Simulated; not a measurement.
# The cost of calculations on AlBSiH3Cl

AlBSiH3Cl has 7 atoms, and is taken here as neutral and with spin multiplicity 1. A run at the CCSD(T)/def2-TZVPP level (199 basis functions) needed 56 s, on 2 threads of an Arm Neoverse V1.

Neighbour distances include: Al–Cl 2.11 Å, Al–Si 2.52 Å, B–Si 1.82 Å, Al–B 2.31 Å. Single points, computed with an electronic-structure code. Settings: def2-TZVPP (199 functions). Hardware for each run: 2 threads of an Arm Neoverse V1.
- PBE-D4: 2.9 s; energy −1018.30936 hartree
- r²SCAN-D4: 7.0 s; energy −1018.71913 hartree
- B3LYP-D4: 3.9 s; energy −1018.89095 hartree
- PBE0-D4: 4.5 s; energy −1018.40023 hartree, HOMO–LUMO gap 4.52 eV
- ωB97M-V: 15 s; energy −1018.74348 hartree
- CCSD(T) (16 frozen orbitals): 56 s; energy −1017.37401 hartree, correlation energy −0.56358 hartree

On like hardware and at like settings, r²SCAN-D4 took about 2.4 times as long as PBE-D4, ωB97M-V about 5.2 times and CCSD(T) about 19 times.

The CCSD(T) run was launched with `dft run in.yaml --threads 2 --pin off --events-out ev --progress --plain --max-ram 4352MiB`.

Times are wall-clock times, each measured once on a host shared with other jobs, which makes it rough. The program was a development build of December 2026, and later builds may differ in speed. Unless noted, its times include a search for a lower state from other starts. Results belong to these settings; their convergence is not shown here.
